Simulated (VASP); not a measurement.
# BaHfGe at 2 levels of theory: results, times and hardware

The system is a periodic cell of composition BaHfGe. A run at the r²SCAN level (6 atoms, 4×5×2 shifted k mesh) took 10 min in VASP, with 1 MPI rank on an Intel Xeon Platinum 8259CL (Cascade Lake).

Cell: 6 atoms, space group P1, edges of 4.844, 4.599 and 8.703 Å, angles of 93.7°, 89.5° and 120.4°, 27.81 Å³ per atom. Single points with forces and stress, computed with VASP 6.6.1. Settings: plane waves to 520 eV with PAW (Ba_sv, Ge_d, Hf_pv); a 4×5×2 shifted k mesh; no spin polarisation. Hardware for each run: 1 MPI rank on an Intel Xeon Platinum 8259CL (Cascade Lake).
- revPBE (also fields on a grid): 3.5 min; no gap, pressure 6.3 GPa, largest force 1.513 eV/Å
- r²SCAN: 10 min; no gap, pressure 4.7 GPa, largest force 1.475 eV/Å

No ratio is drawn from the two times, since the runs differ in settings. The forces show that the atoms are well away from equilibrium. The time of r²SCAN includes a first step with PBE, which took 2.2 min.

Each step of the r²SCAN run was launched with `mpirun -np 1 vasp_std > vasp.out`.

Times are wall-clock times, each measured once on a host shared with other jobs, which makes it rough. The results hold for the settings shown, and need not be converged.
